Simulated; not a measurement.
# The cost of calculations on C4H6BrClSi

C4H6BrClSi (SMILES C=C=C(C)[SiH](Cl)Br) has 13 atoms, and is taken here as neutral and with spin multiplicity 1. A run at the CCSD(T)/def2-SVP level (154 basis functions) finished in 35 s, on 4 threads of an Arm Neoverse V2. Every run below took under a minute.

Neighbour distances include: Si–Br 2.24 Å, Si–Cl 2.08 Å, Si–C 1.86 Å, C–C 1.31 to 1.51 Å. Single points, run with an electronic-structure code. Each run used 4 threads of an Arm Neoverse V2.

| Method | Basis | Energy (hartree) | Correlation energy (hartree) | Wall time | Notes |
| --- | --- | --- | --- | --- | --- |
| MP2 | def2-TZVPP (340 functions) | −3477.17642 | −1.22240 | 9.9 s | 23 frozen orbitals |
| CCSD(T) | def2-SVP (154 functions) | −3476.28280 | −1.07812 | 35 s | 23 frozen orbitals |

No ratio is drawn from the two times, since the runs differ in settings.

Another geometry was used too. Neighbour distances include: Si–Br 2.22 Å, Si–Cl 2.02 Å, Si–C 1.88 Å, C–C 1.29 to 1.51 Å. Single point, run with an electronic-structure code. Settings: def2-SVP (154 functions); no search from other starts. r²SCAN-D4 took 2.2 s on 4 threads of an Arm Neoverse V2. Result: energy −3479.11632 hartree.

The CCSD(T)/def2-SVP run was launched with `dft run input.yaml --threads 4 --pin off --max-ram 7830MiB --events-out events.jsonl --progress --plain --runs-dir runs`.

Each time is the wall time of a single run on a shared host, where other jobs can slow it. The times of the program are those of a development build of December 2026. Unless noted, its times include a search for a lower state from other starts. Results belong to these settings; their convergence is not shown here.
